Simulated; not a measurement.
Si47C48P: results and run times by method

The system is a supercell of composition Si47C48P with a charge of +1 per cell. A run at the HSE06 level (96 atoms, 1×1×1 shifted k mesh) took 18 s, on one NVIDIA H100 GPU and 4 threads of an AMD EPYC 7R13 (Zen 3), building on an earlier run. Every run below took under a minute.

Cell: 96 atoms, edges of 10.718, 10.718 and 10.129 Å, angles of 90°, 90° and 120°, 10.50 Å³ per atom. Single points with forces, run with an electronic-structure code. Settings: no spin polarisation. Hardware for each run: one NVIDIA H100 GPU and 4 threads of an AMD EPYC 7R13 (Zen 3).

Method  Basis        k mesh         Gap (eV)  Largest force (eV/Å)  Wall time  Notes
PBE     PAW, 420 eV  2×2×2 shifted  2.68      0.031                 9.1 s      started from an earlier run; also populations and analysis of states
r²SCAN  PAW, 500 eV  1×1×1 shifted  3.30      0.036                 2.8 s
HSE06   PAW, 420 eV  1×1×1 shifted  3.88      0.067                 18 s       started from an earlier run; also populations and analysis of states

No ratio to PBE is drawn for r²SCAN or HSE06, since the runs differ in settings.

Each time is the wall time of a single run on a host shared with other jobs, which makes it rough. Other jobs may have used the GPU too. The times of the program are those of a development build of December 2026. Gaps lie between the cell's highest filled and lowest empty level on the k mesh. The results hold for the settings shown, and need not be converged.
